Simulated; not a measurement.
# Timings for SiNH4OF: HF and r²SCAN

SiNH4OF (SMILES NO[SiH2]F) has 8 atoms, and is taken here as neutral and with spin multiplicity 1. A run at the r²SCAN-D4/def2-SVP level (80 basis functions) needed 1.2 s, on 2 threads of an Arm Neoverse V1. Every run below took under ten seconds.

Neighbour distances include: Si–F 1.61 Å, Si–O 1.62 Å, N–O 1.43 Å, Si–H 1.44 to 1.45 Å. Single points, computed with an electronic-structure code. Each run used 2 threads of an Arm Neoverse V1.
- r²SCAN-D4 (def2-SVP, 80 functions; no search from other starts): 1.2 s; energy −521.32634 hartree
- HF (STO-3G, 28 functions): 0.10 s; energy −513.52887 hartree

No cost ratio is given, since the runs differ in settings.

The r²SCAN-D4/def2-SVP run was launched with `dft run input.yaml --threads 2 --pin off --max-ram 4350MiB --events-out events.jsonl --progress --plain --runs-dir runs`.

Each time is the wall time of a single run on a shared host, where other jobs can slow it. The times of the program are those of a development build of December 2026. Unless noted, its times include a search for a lower state from other starts. Results belong to these settings; their convergence is not shown here.
